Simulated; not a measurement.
# Timings for In5As4H16: PBE, RPA@PBE and more

In5As4H16 has 25 atoms, and is taken here with a charge of −1 and with spin multiplicity 1. A run at the RPA@PBE/def2-TZVP level (538 basis functions) finished in 10 s, on one NVIDIA H100 GPU and 2 threads of an AMD EPYC 7R13 (Zen 3), building on an earlier run. Every run below took under a minute.

Neighbour distances: In–As 2.68 to 2.74 Å, In–H 1.75 Å, As–H 1.53 to 1.54 Å. Single points, computed with an electronic-structure code. Hardware for each run: one NVIDIA H100 GPU and 2 threads of an AMD EPYC 7R13 (Zen 3).

| Method | Basis | Energy (hartree) | Correlation energy (hartree) | HOMO–LUMO gap (eV) | Wall time | Notes |
| --- | --- | --- | --- | --- | --- | --- |
| PBE-D4 | def2-TZVP (538 functions) | −9902.64862 | – | 4.08 | 4.7 s | no search from other starts; density fitting; core potential; started from an earlier run; also forces |
| r²SCAN-D4 | def2-TZVP (538 functions) | −9904.31959 | – | 4.58 | 6.0 s | no search from other starts; density fitting; core potential; started from an earlier run; also forces |
| HF | STO-3G (223 functions) | −37261.20472 | – | 14.37 | 2.8 s | no search from other starts |
| B3LYP | def2-mTZVP (372 functions) | −9904.45695 | – | – | 7.0 s | core potential; also forces |
| PBE0-D4 | def2-TZVP (538 functions) | −9902.92810 | – | 5.69 | 4.7 s | no search from other starts; density fitting; core potential; started from an earlier run |
| PBE0-DH | def2-mTZVPP (404 functions) | −9901.97512 | – | – | 11 s | 56 frozen orbitals; no search from other starts; density fitting; core potential; also forces |
| MP2 | def2-TZVP (538 functions) | −9894.90076 | −2.58277 | – | 7.5 s | 56 frozen orbitals; no search from other starts; core potential; started from an earlier run |
| RPA@PBE | def2-TZVP (538 functions) | −9895.99707 | −3.89354 | – | 10 s | 56 frozen orbitals; no search from other starts; core potential; started from an earlier run |

No ratio to PBE-D4/def2-TZVP is drawn for the higher levels, because of different settings or a start from an earlier run.

The RPA@PBE/def2-TZVP run was launched with `dft run in.yaml --threads 2 --pin off --events-out ev --progress --plain --max-ram 31744MiB --backend cuda --devices 0, --max-vram 18GiB`.

Times are wall-clock times, each measured once on a host shared with other jobs, which makes it rough. Other jobs may have used the GPU too. The program was a development build of December 2026, and later builds may differ in speed. Unless noted, its times include a search for a lower state from other starts. Results belong to these settings; their convergence is not shown here.
